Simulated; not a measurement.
# The cost of calculations on C2HS

C2HS (SMILES [C]1[C][SH]1) has 4 atoms, and is taken here as neutral and with spin multiplicity 2. A run at the r²SCAN-D4/def2-SVP level (51 basis functions) finished in 2.2 s, on 1 thread of an Arm Neoverse V2. Every run below took under ten seconds.

Neighbour distances: C–S 1.85 to 1.93 Å, C–C 1.28 Å, S–H 1.35 Å. Single points, run with an electronic-structure code. Settings: unrestricted. Hardware for each run: 1 thread of an Arm Neoverse V2.

| Method | Basis | Energy (hartree) | Wall time | Notes |
| --- | --- | --- | --- | --- |
| r²SCAN-D4 | def2-SVP (51 functions) | −474.50800 | 2.2 s | no search from other starts |
| HF | STO-3G (20 functions) | −468.30046 | 0.18 s |  |

No cost ratio is given, since the runs differ in settings. ⟨S²⟩ of the unrestricted determinant reaches 0.96, against 0.75 for a pure spin state.

The r²SCAN-D4/def2-SVP run was launched with `dft run input.yaml --threads 1 --pin off --max-ram 2610MiB --events-out events.jsonl --progress --plain --runs-dir runs`.

Times are wall-clock times, each measured once on a shared host, where other jobs can slow it. The times of the program are those of a development build of December 2026. Unless noted, its times include a search for a lower state from other starts. Results belong to these settings; their convergence is not shown here.
